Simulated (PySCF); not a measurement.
# C7H12OSi at 2 levels of theory: results, times and hardware

C7H12OSi (SMILES C=C[Si](C=C)(C=C)OC) has 21 atoms, and is taken here as neutral and with spin multiplicity 1. An NMR calculation at the B3LYP/pcSseg-1 level (220 basis functions) finished in 16 s in PySCF, on 2 threads of an AMD EPYC 9R45 (Zen 5). Every run below took under a minute.

Neighbour distances include: Si–O 1.67 Å, Si–C 1.86 to 1.87 Å, C–O 1.40 Å, C–C 1.34 Å. NMR calculations, computed with PySCF 2.14.0 (with in-house routines). Settings: pcSseg-1 (220 functions); density fitting. Each run used 2 threads of an AMD EPYC 9R45 (Zen 5).
- B3LYP: 16 s; mean C shielding 48.8 ppm, mean H shielding 25.87 ppm, HOMO–LUMO gap 6.32 eV
- PBE0 (also field gradients and fields on a grid): 24 s; mean C shielding 53.9 ppm, mean H shielding 25.66 ppm, HOMO–LUMO gap 6.74 eV

No cost ratio is given, since the runs differ in settings.

Each time is the wall time of a single run on a shared host, where other jobs can slow it. Results belong to these settings; their convergence is not shown here.
